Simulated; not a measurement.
# How long does CCSD(T) take for CH10Ge2OSi?

CH10Ge2OSi (SMILES CO[SiH]([GeH3])[GeH3]) has 15 atoms, and is taken here as neutral and with spin multiplicity 1. A run at the CCSD(T)/def2-SVP level (160 basis functions) needed 2.4 min, on 2 threads of an Intel Xeon at 2.5 GHz (Skylake/Cascade Lake). Every run below took under five minutes.

Neighbour distances include: Ge–Si 2.39 Å, Si–O 1.68 Å, C–O 1.41 Å, Ge–H 1.54 Å. Single points, computed with an electronic-structure code. Each run used 2 threads of an Intel Xeon at 2.5 GHz (Skylake/Cascade Lake).
- MP2 (def2-TZVPP, 340 functions; 25 frozen orbitals): 39 s; energy −4559.36898 hartree, correlation energy −1.06638 hartree
- CCSD(T) (def2-SVP, 160 functions; 25 frozen orbitals): 2.4 min; energy −4558.51078 hartree, correlation energy −0.98124 hartree

No ratio is drawn from the two times, since the runs differ in settings.

Another geometry was used too. Neighbour distances include: Ge–Si 2.32 to 2.35 Å, Si–O 1.62 Å, C–O 1.39 Å, Ge–H 1.50 to 1.51 Å. Single point, run with an electronic-structure code. Settings: def2-SVP (160 functions); no search from other starts. r²SCAN-D4 took 6.3 s on 2 threads of an Intel Xeon at 2.5 GHz (Skylake/Cascade Lake). Result: energy −4562.04849 hartree, HOMO–LUMO gap 5.72 eV.

The CCSD(T)/def2-SVP run was launched with `dft run input.yaml --threads 2 --pin off --max-ram 5220MiB --events-out events.jsonl --progress --plain --runs-dir runs`.

Times are wall-clock times, each measured once on a host shared with other jobs, which makes it rough. The times of the program are those of a development build of December 2026. Unless noted, its times include a search for a lower state from other starts. The results hold for the settings shown, and need not be converged.
